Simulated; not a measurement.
The cost of calculations on Bi4Se3

The system is a crystal of composition Bi4Se3. A relaxation of cell and atoms at the r²SCAN level (7 atoms, 7×7×7 k mesh) took 4.1 min, on 2 threads of an Intel Xeon Platinum 8259CL (Cascade Lake).

Starting cell: 7 atoms, space group R-3m, edges of 13.559 Å, angles of 18.1°, 30.08 Å³ per atom. Relaxations of cell and atoms, computed with an electronic-structure code. Settings: no spin polarisation.

Method  Basis                         k mesh    Relaxed volume (Å³/atom)  Gap (eV)  Wall time  Hardware                                                Notes
PBE     PAW (an earlier set), 420 eV  7×7×7     31.82                     none      1.9 min    2 threads, Intel Xeon Platinum 8488C (Sapphire Rapids)
PBEsol  PAW (an earlier set), 420 eV  7×7×7     29.62                     none      87 s       2 threads, Intel Xeon Platinum 8488C (Sapphire Rapids)
r²SCAN  PAW (an earlier set), 500 eV  7×7×7     31.67                     0.14      4.1 min    2 threads, Intel Xeon Platinum 8259CL (Cascade Lake)
r²SCAN  PAW, 500 eV                   12×12×12  31.72                     none      26 min     2 threads, Intel Xeon Platinum 8259CL (Cascade Lake)    also fields on a grid

No ratio to PBE is drawn for r²SCAN (7×7×7 mesh) or r²SCAN (12×12×12 mesh), since the runs differ in hardware and settings.

The r²SCAN (7×7×7 mesh) run was launched with:
    dft run input.yaml --threads 2 --pin off --max-ram 5632MiB --backend cpu --events-out ev --progress --plain --runs-dir out

Each time is the wall time of a single run on a host shared with other jobs, which makes it rough. The program was a development build of December 2026, and later builds may differ in speed. Gaps are read on the k mesh, which can miss the band edges. The results hold for the settings shown, and need not be converged.
